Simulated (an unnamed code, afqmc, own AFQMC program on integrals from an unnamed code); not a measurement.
Timings for GeSiH4OF: PBE and more

GeSiH4OF has 8 atoms, and is taken here as neutral and with spin multiplicity 2. A run at the AFQMC/CISD/def2-TZVP level (171 basis functions) finished in afqmc, on one NVIDIA H100 GPU and 2 threads of an AMD EPYC 7R13 (Zen 3), building on an earlier run.

Neighbour distances include: Ge–Si 2.45 Å, Ge–F 1.75 Å, Ge–O 1.78 Å, Si–H 1.49 Å. Single points, computed with the unnamed code. Settings: unrestricted.

Method   Basis                       Energy (hartree)  Correlation energy (hartree)  Wall time  Hardware                                           Notes
PBE      def2-TZVP (171 functions)   −2543.44706       –                             5.5 s      1 thread, AMD EPYC 7R13 (Zen 3)
r²SCAN   def2-TZVP (171 functions)   −2543.97560       –                             12 s       1 thread, AMD EPYC 7R13 (Zen 3)
B3LYP    def2-TZVP (171 functions)   −2544.15879       –                             8.5 s      1 thread, AMD EPYC 7R13 (Zen 3)
PBE0     def2-TZVP (171 functions)   −2543.52487       –                             8.5 s      1 thread, AMD EPYC 7R13 (Zen 3)
ωB97M-V  def2-TZVP (171 functions)   −2543.89375       –                             27 s       1 thread, AMD EPYC 7R13 (Zen 3)
B2PLYP   def2-TZVP (171 functions)   −2543.44864       –                             12 s       1 thread, AMD EPYC 7R13 (Zen 3)                    21 frozen orbitals
CCSD(T)  def2-TZVPP (208 functions)  −2541.83346       −0.77276                      4.0 s      1 × NVIDIA H100 + 1 thread, AMD EPYC 7R13 (Zen 3)  21 frozen orbitals
CCSD(T)  def2-QZVPP (393 functions)  −2541.95122       −0.83038                      64 s       1 × NVIDIA H100 + 1 thread, AMD EPYC 7R13 (Zen 3)  21 frozen orbitals

No ratio to PBE/def2-TZVP is drawn for the higher levels, because of different hardware or settings or searches for a lower state.

The geometry is the same as above. Single point, run with afqmc (an in-house AFQMC program). Settings: def2-TZVP (171 functions); unrestricted; 25 correlated electrons; integrals made beforehand; AFQMC/CISD (phaseless, with the CISD trial state; statistical error 0.79 millihartree). Result: energy −2541.82088 hartree.

Neighbour distances at the start include: Ge–Si 2.25 Å, Ge–F 1.73 Å, Ge–O 1.77 Å, Si–H 1.46 to 1.52 Å. Geometry optimisation, run with the unnamed code. Settings: def2-SVP (98 functions); unrestricted. PBE0 took 28 s on one NVIDIA H100 GPU and 1 thread of an AMD EPYC 7R13 (Zen 3). Result: energy −2542.93513 hartree, dipole 3.32 D.

The AFQMC/CISD/def2-TZVP run was launched with:
    afqmc ham --method phaseless --trial cisd --walkers 300 --populations 10 --least-time 60 --time-step 0.005 --steps-per-block 50 --equilibration-blocks 28 --max-blocks 4000 --target-error 0.0003 --factor-cut 1e-05 --start spin_pure --seed 1019 --release-times 0.21,0.42,0.63,0.9 --release-step 0.03 --release-every 5 --taylor-order 6

Each time is the wall time of a single run on a host shared with other jobs, which makes it rough. Other jobs may have used the GPU too. The times of the unnamed code are those of a development build of December 2026. Unless noted, its times include a search for a lower state from other starts. The results hold for the settings shown, and need not be converged.
